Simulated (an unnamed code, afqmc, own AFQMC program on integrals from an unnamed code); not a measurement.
# What PBE cost for HfOCl2

HfOCl2 has 4 atoms, and is taken here as neutral and with spin multiplicity 3, which need not be its ground state. A run at the AFQMC/CISD/def2-TZVP level (145 basis functions) finished in afqmc, on one NVIDIA H100 GPU and 2 threads of an AMD EPYC 7R13 (Zen 3), building on an earlier run.

Neighbour distances: Hf–Cl 2.37 Å, Hf–O 1.74 Å. The geometry need not be a minimum. Single points, run with the unnamed code. Settings: unrestricted; core potential.

| Method | Basis | Energy (hartree) | Correlation energy (hartree) | Wall time | Hardware | Notes |
| --- | --- | --- | --- | --- | --- | --- |
| PBE | def2-TZVP (145 functions) | −1043.34813 | – | 21 s | 1 thread, AMD EPYC 7R13 (Zen 3) |  |
| r²SCAN | def2-TZVP (145 functions) | −1043.70650 | – | 69 s | 1 thread, AMD EPYC 7R13 (Zen 3) |  |
| B3LYP | def2-TZVP (145 functions) | −1043.81591 | – | 29 s | 1 thread, AMD EPYC 7R13 (Zen 3) |  |
| PBE0 | def2-TZVP (145 functions) | −1043.37474 | – | 30 s | 1 thread, AMD EPYC 7R13 (Zen 3) |  |
| ωB97M-V | def2-TZVP (145 functions) | −1043.62141 | – | 95 s | 1 thread, AMD EPYC 7R13 (Zen 3) |  |
| B2PLYP | def2-TZVP (145 functions) | −1043.28702 | – | 55 s | 1 thread, AMD EPYC 7R13 (Zen 3) | 15 frozen orbitals |
| CCSD(T) | def2-TZVPP (171 functions) | −1042.23649 | −0.71695 | 20 s | 1 × NVIDIA H100 + 1 thread, AMD EPYC 7R13 (Zen 3) | 15 frozen orbitals |
| CCSD(T) | def2-QZVPP (278 functions) | −1042.32727 | −0.77798 | 75 s | 1 × NVIDIA H100 + 1 thread, AMD EPYC 7R13 (Zen 3) | 15 frozen orbitals |

No ratio to PBE/def2-TZVP is drawn for the higher levels, because of different hardware or settings or searches for a lower state.

The geometry is the same as above. Single point, run with afqmc (an in-house AFQMC program). Settings: def2-TZVP (145 functions); unrestricted; 24 correlated electrons; integrals made beforehand. AFQMC/CISD (phaseless, with the CISD trial state; statistical error 0.74 millihartree) result: energy −1042.22262 hartree.

The AFQMC/CISD/def2-TZVP run was launched with `afqmc ham --method phaseless --trial cisd --walkers 500 --populations 10 --least-time 60 --time-step 0.005 --steps-per-block 50 --equilibration-blocks 40 --max-blocks 4000 --target-error 0.0003 --factor-cut 1e-05 --start spin_pure --seed 7223 --release-times 0.24,0.48,0.8,1.2 --release-step 0.04 --release-every 5 --taylor-order 6`.

Each time is the wall time of a single run on a shared host, where other jobs can slow it. Other jobs may have used the GPU too. The times of the unnamed code are those of a development build of December 2026. Unless noted, its times include a search for a lower state from other starts. Results belong to these settings; their convergence is not shown here.
